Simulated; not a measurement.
# What PBE and PBE0 cost for In2As2H8

In2As2H8 has 12 atoms, and is taken here as neutral and with spin multiplicity 3, which need not be its ground state. A run at the PBE0-D4/def2-TZVP level (244 basis functions) took 82 s, on 2 threads of an AMD EPYC 7R13 (Zen 3). Every run below took under five minutes.

Neighbour distances: In–As 2.73 Å, In–H 1.72 Å, As–H 1.51 Å. Single points, computed with an electronic-structure code. Settings: def2-TZVP (244 functions); unrestricted; no search from other starts; core potential. Hardware for each run: 2 threads of an AMD EPYC 7R13 (Zen 3).

| Method | Energy (hartree) | Wall time | Notes |
| --- | --- | --- | --- |
| PBE-D4 | −4856.00437 | 14 s | started from an earlier run |
| r²SCAN-D4 | −4856.79746 | 36 s | started from an earlier run |
| PBE0-D4 | −4856.12755 | 82 s |  |

No ratio to PBE-D4 is drawn for r²SCAN-D4 or PBE0-D4, because of different settings or a start from an earlier run.

The PBE0-D4 run was launched with `dft run in.yaml --threads 2 --pin off --events-out ev --progress --plain --max-ram 22528MiB --backend cpu`.

Each time is the wall time of a single run on a host shared with other jobs, which makes it rough. The times of the program are those of a development build of December 2026. The results hold for the settings shown, and need not be converged.
